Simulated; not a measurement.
# How long does CCSD(T) take for C2H4MgN?

C2H4MgN (SMILES C[C+]1[NH][Mg]1) has 8 atoms, and is taken here with a charge of +1 and with spin multiplicity 1. A run at the CCSD(T)/def2-TZVPP level (181 basis functions) finished in 78 s, on 2 threads of an Arm Neoverse V1. Every run below took under five minutes.

Neighbour distances include: Mg–N 1.95 Å, Mg–C 2.00 Å, C–N 1.31 Å, C–C 1.47 Å. Single points, run with an electronic-structure code. Settings: def2-TZVPP (181 functions). Each one ran with 2 threads of an Arm Neoverse V1.
- PBE-D4: 2.4 s; energy −332.92607 hartree
- r²SCAN-D4: 5.5 s; energy −333.11353 hartree
- B3LYP-D4: 2.8 s; energy −333.24573 hartree
- PBE0-D4: 3.0 s; energy −332.95306 hartree, HOMO–LUMO gap 3.44 eV
- ωB97M-V: 11 s; energy −333.14846 hartree
- CCSD(T) (4 frozen orbitals): 78 s; energy −332.67918 hartree, correlation energy −0.76600 hartree

On like hardware and at like settings, r²SCAN-D4 took about 2.3 times as long as PBE-D4, ωB97M-V about 4.7 times and CCSD(T) about 33 times.

The CCSD(T) run was launched with `dft run in.yaml --threads 2 --pin off --events-out ev --progress --plain --max-ram 4352MiB`.

Each time is the wall time of a single run on a shared host, where other jobs can slow it. The program was a development build of December 2026, and later builds may differ in speed. Unless noted, its times include a search for a lower state from other starts. The results hold for the settings shown, and need not be converged.
